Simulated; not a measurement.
# Timings for C3H2F6: LC-ωPBE and RPA@PBE

C3H2F6 (SMILES FC(F)C(F)C(F)(F)F) has 11 atoms, and is taken here as neutral and with spin multiplicity 3, which need not be its ground state. A run at the RPA@PBE/def2-mTZVP level (177 basis functions) needed 30 s, on 2 threads of an AMD EPYC 7R13 (Zen 3). Every run below took under a minute.

Neighbour distances: C–F 1.33 to 1.36 Å, C–C 1.52 to 1.53 Å, C–H 1.09 to 1.10 Å. Single points, computed with an electronic-structure code. Settings: unrestricted.
- LC-ωPBE (cc-pVTZ-DK, 298 functions): 8.5 s on one NVIDIA H100 GPU and 2 threads of an AMD EPYC 7R13 (Zen 3); energy −714.69079 hartree
- RPA@PBE (def2-mTZVP, 177 functions; 9 frozen orbitals): 30 s on 2 threads of an AMD EPYC 7R13 (Zen 3); energy −713.51228 hartree, correlation energy −2.37558 hartree

No cost ratio is given, since the runs differ in hardware and settings.

The RPA@PBE/def2-mTZVP run was launched with `dft run in.yaml --threads 2 --pin off --events-out ev --progress --plain --max-ram 22528MiB --backend cpu`.

Each time is the wall time of a single run on a host shared with other jobs, which makes it rough. Other jobs may have used the GPU too. The times of the program are those of a development build of December 2026. Unless noted, its times include a search for a lower state from other starts. The results hold for the settings shown, and need not be converged.
